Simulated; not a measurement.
# PNH4: results and run times by method

PNH4 (SMILES [NH3+][PH-]) has 6 atoms, and is taken here as neutral and with spin multiplicity 1. A run at the r²SCAN-D4/def2-SVP level (52 basis functions) needed 2.0 s, on 1 thread of an Intel Xeon at 2.5 GHz (Skylake/Cascade Lake). Every run below took under ten seconds.

Neighbour distances: P–N 1.99 Å, P–H 1.39 Å, N–H 1.02 Å. Single points, computed with an electronic-structure code. Hardware for each run: 1 thread of an Intel Xeon at 2.5 GHz (Skylake/Cascade Lake).

| Method | Basis | Energy (hartree) | Wall time | Notes |
| --- | --- | --- | --- | --- |
| r²SCAN-D4 | def2-SVP (52 functions) | −398.22935 | 2.0 s | no search from other starts |
| HF | STO-3G (18 functions) | −392.85407 | 0.26 s |  |

No ratio is drawn from the two times, since the runs differ in settings.

The r²SCAN-D4/def2-SVP run was launched with `dft run input.yaml --threads 1 --pin off --max-ram 2610MiB --events-out events.jsonl --progress --plain --runs-dir runs`.

Each time is the wall time of a single run on a shared host, where other jobs can slow it. The times of the program are those of a development build of December 2026. Unless noted, its times include a search for a lower state from other starts. Results belong to these settings; their convergence is not shown here.
